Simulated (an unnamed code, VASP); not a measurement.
# Mg4Cd4S8: results and run times by method

The system is an interface cell of composition Mg4Cd4S8. A run at the HSE06 level (16 atoms, 6×4×2 k mesh) took 3.3 min in the unnamed code, on 4 threads of an AMD EPYC 9R45 (Zen 5).

Cell: 16 atoms, edges of 4.119, 5.825 and 16.083 Å, angles of 90°. Single points, run with the unnamed code. Settings: a 6×4×2 k mesh; no spin polarisation. Hardware for each run: 4 threads of an AMD EPYC 9R45 (Zen 5).
- r²SCAN (plane waves to 500 eV with PAW (an earlier set); also forces): 15 s; gap 2.21 eV, largest force 0.141 eV/Å
- HSE06 (plane waves to 420 eV with PAW (an earlier set); also fields on a grid): 3.3 min; gap 2.75 eV

No ratio is drawn from the two times, since the runs differ in settings.

The cell is the same as above. Single point with forces and stress, run with VASP 6.6.1. Settings: plane waves to 520 eV with PAW (Cd, Mg, S); a 6×4×2 k mesh; no spin polarisation. PBEsol result: gap 1.60 eV, largest force 0.039 eV/Å.

The HSE06 run was launched with `dft run input.yaml --threads 4 --pin off --max-ram 12288MiB --backend cpu --events-out ev --progress --plain --runs-dir out`.

Each time is the wall time of a single run on a host shared with other jobs, which makes it rough. The times of the unnamed code are those of a development build of December 2026. Gaps lie between the cell's highest filled and lowest empty level on the k mesh. Results belong to these settings; their convergence is not shown here.
